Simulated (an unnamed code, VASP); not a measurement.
# The cost of calculations on Al9Si7C7N9

The system is a periodic cell of composition Al9Si7C7N9. A run at the HSE06 level (96 atoms, 1×1×1 k mesh) took 3.9 min in the unnamed code, on 7 threads of an Arm Neoverse V2.

Cell: 96 atoms, space group P1, edges of 9.308, 10.778 and 10.019 Å, angles of 90°, 10.47 Å³ per atom. Single point with forces, populations and analysis of states, computed with the unnamed code. Settings: plane waves to 420 eV with PAW; a 1×1×1 k mesh; no spin polarisation. HSE06 took 3.9 min on 7 threads of an Arm Neoverse V2. Result: gap 4.08 eV, largest force 0.259 eV/Å.

The cell is the same as above. Single point with forces and stress, run with VASP 6.6.1. Settings: plane waves to 520 eV with PAW (Al, C, N, Si); a 1×1×1 shifted k mesh; no spin polarisation; symmetry off; PBEsol. Result: gap 3.11 eV, pressure 0.1 GPa, largest force 0.034 eV/Å.

The HSE06 run was launched with `dft run in.yaml --threads 7 --pin off --max-ram 26600MiB --runs-dir r --events-out ev --progress --plain`.

Times are wall-clock times, each measured once on a shared host, where other jobs can slow it. The unnamed code was a development build of December 2026, and later builds may differ in speed. Gaps are read on the k mesh, which can miss the band edges. The results hold for the settings shown, and need not be converged.
